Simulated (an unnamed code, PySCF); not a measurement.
C7H12 at 13 levels of theory: results, times and hardware

C7H12 (SMILES CC=C1CCCC1) has 19 atoms, and is taken here as neutral and with spin multiplicity 1. A run at the CCSD(T)/def2-TZVPP level (385 basis functions) needed 13 s in the unnamed code, on one NVIDIA H100 GPU and 2 threads of an AMD EPYC 7R13 (Zen 3).

Neighbour distances: C–C 1.33 to 1.53 Å, C–H 1.09 to 1.10 Å. Single points, computed with the unnamed code. Each one ran with one NVIDIA H100 GPU and 2 threads of an AMD EPYC 7R13 (Zen 3).

Method      Basis                       Energy (hartree)  Correlation energy (hartree)  HOMO–LUMO gap (eV)  Dipole (D)  Wall time  Notes
BLYP-D4     def2-TZVPP (385 functions)  −273.92944        –                             4.96                –           3.8 s
revPBE-D4   def2-TZVPP (385 functions)  −274.02132        –                             5.00                –           4.0 s
B97M-V      def2-TZVPP (385 functions)  −274.06905        –                             5.43                –           5.5 s
r²SCAN-D4   def2-TZVPP (385 functions)  −273.88695        –                             5.39                0.30        6.0 s      also forces
HSE06-D4    def2-TZVPP (385 functions)  −273.71354        –                             6.27                –           6.0 s
PBE0-D4     def2-TZVPP (385 functions)  −273.73176        –                             7.05                –           4.7 s
r²SCANh-D4  def2-TZVPP (385 functions)  −273.87856        –                             6.16                –           4.3 s
B2PLYP      def2-TZVPP (385 functions)  −273.79189        –                             –                   –           4.5 s      7 frozen orbitals
MP2         def2-QZVPP (759 functions)  −273.41517        −1.25557                      –                   –           7.0 s      7 frozen orbitals
RPA@PBE     def2-TZVPP (385 functions)  −274.04629        −1.96259                      –                   –           8.0 s      7 frozen orbitals
CCSD(T)     def2-TZVPP (385 functions)  −273.44604        −1.29862                      –                   –           13 s       7 frozen orbitals

No ratio to BLYP-D4/def2-TZVPP is drawn for the higher levels, because of different settings or a GPU on a shared host.

Another geometry was used too. Neighbour distances: C–C 1.32 to 1.53 Å, C–H 1.08 to 1.09 Å. NMR calculations, run with PySCF 2.14.0 (with in-house routines). Settings: density fitting. Each one ran with 1 thread of an Arm Neoverse V1.

Method  Basis                     Mean C shielding (ppm)  Mean H shielding (ppm)  HOMO–LUMO gap (eV)  Notes
OPBE    IGLO-II (226 functions)   131.5                   29.59                   5.14                continuum solvent, acetone
PBE0    pcSseg-1 (179 functions)  126.5                   29.43                   7.15                also field gradients

The CCSD(T)/def2-TZVPP run was launched with:
    dft run in.yaml --threads 2 --pin off --events-out ev --progress --plain --max-ram 32768MiB --backend cuda --devices 0, --max-vram 18GiB

Times are wall-clock times, each measured once on a shared host, where other jobs can slow it. Other jobs may have used the GPU too. The times of the unnamed code are those of a development build of December 2026. Unless noted, its times include a search for a lower state from other starts. Results belong to these settings; their convergence is not shown here.
